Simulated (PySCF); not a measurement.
# The cost of calculations on C2H5AsSi

C2H5AsSi (SMILES C#C[SiH2][AsH2]) has 9 atoms, and is taken here as neutral and with spin multiplicity 1. An NMR calculation at the B3LYP/pcSseg-2 level (248 basis functions) needed 23 s in PySCF, on 1 thread of an Arm Neoverse V1.

Neighbour distances include: Si–As 2.37 Å, Si–C 1.83 Å, C–C 1.22 Å, As–H 1.53 Å. NMR calculations, computed with PySCF 2.14.0 (with in-house routines). Settings: pcSseg-2 (248 functions); density fitting. Hardware for each run: 1 thread of an Arm Neoverse V1.
- BP86: 31 s; mean C shielding 83.8 ppm, mean H shielding 27.97 ppm, HOMO–LUMO gap 5.08 eV
- PBE: 31 s; mean C shielding 83.5 ppm, mean H shielding 27.92 ppm, HOMO–LUMO gap 5.06 eV
- B3LYP: 23 s; mean C shielding 83.2 ppm, mean H shielding 28.24 ppm, HOMO–LUMO gap 6.57 eV
- LC-ωPBE: 41 s; mean C shielding 84.7 ppm, mean H shielding 28.25 ppm, HOMO–LUMO gap 11.60 eV
- PBE0: 23 s; mean C shielding 86.1 ppm, mean H shielding 28.05 ppm, HOMO–LUMO gap 6.97 eV

On like hardware and at like settings, PBE0 took about 0.73 times as long as PBE. A ratio under one can come from fewer iterations or a quieter host.

Times are wall-clock times, each measured once on a shared host, where other jobs can slow it. The results hold for the settings shown, and need not be converged.
